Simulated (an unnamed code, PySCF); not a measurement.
# GeH3SF at 4 levels of theory: results, times and hardware

GeH3SF (SMILES [F][GeH2][SH]) has 6 atoms, and is taken here as neutral and with spin multiplicity 1. A run at the PBE0/pcseg-3 level (291 basis functions) needed 22 s in the unnamed code, on 2 threads of an Intel Xeon at 2.5 GHz (Skylake/Cascade Lake).

Neighbour distances: Ge–S 2.20 Å, Ge–F 1.74 Å, Ge–H 1.53 Å, S–H 1.34 Å. Single points with forces, run with the unnamed code.
- BLYP (def2-QZVPPD, 339 functions): 5.7 s on 2 threads of an Arm Neoverse V2; energy −2577.07171 hartree, HOMO–LUMO gap 5.29 eV, dipole 1.87 D
- PBE0 (pcseg-3, 291 functions): 22 s on 2 threads of an Intel Xeon at 2.5 GHz (Skylake/Cascade Lake); energy −2576.52674 hartree, HOMO–LUMO gap 7.56 eV, dipole 1.98 D

No cost ratio is given, since the runs differ in hardware and settings.

The geometry is the same as above. Single point, computed with PySCF 2.14.0. Settings: 6-311G (82 functions), CCSD(T) on 1 thread of an Intel Xeon Platinum 8488C (Sapphire Rapids). Result: energy −2574.83057 hartree, correlation energy −0.77630 hartree.

Neighbour distances at the start: Ge–S 2.23 Å, Ge–F 1.76 Å, Ge–H 1.54 to 1.55 Å, S–H 1.36 Å. Geometry optimisation, computed with the unnamed code. Settings: def2-TZVP (134 functions). r²SCAN-D4 took 53 s on 1 thread of an Arm Neoverse V2. Result: energy −2576.88166 hartree, dipole 1.90 D.

The PBE0/pcseg-3 run was launched with `dft run input.yaml --threads 2 --pin off --max-ram 5400MiB --backend cpu --events-out ev --progress --plain --runs-dir out`.

Each time is the wall time of a single run on a shared host, where other jobs can slow it. The unnamed code was a development build of December 2026, and later builds may differ in speed. Unless noted, its times include a search for a lower state from other starts. Results belong to these settings; their convergence is not shown here.
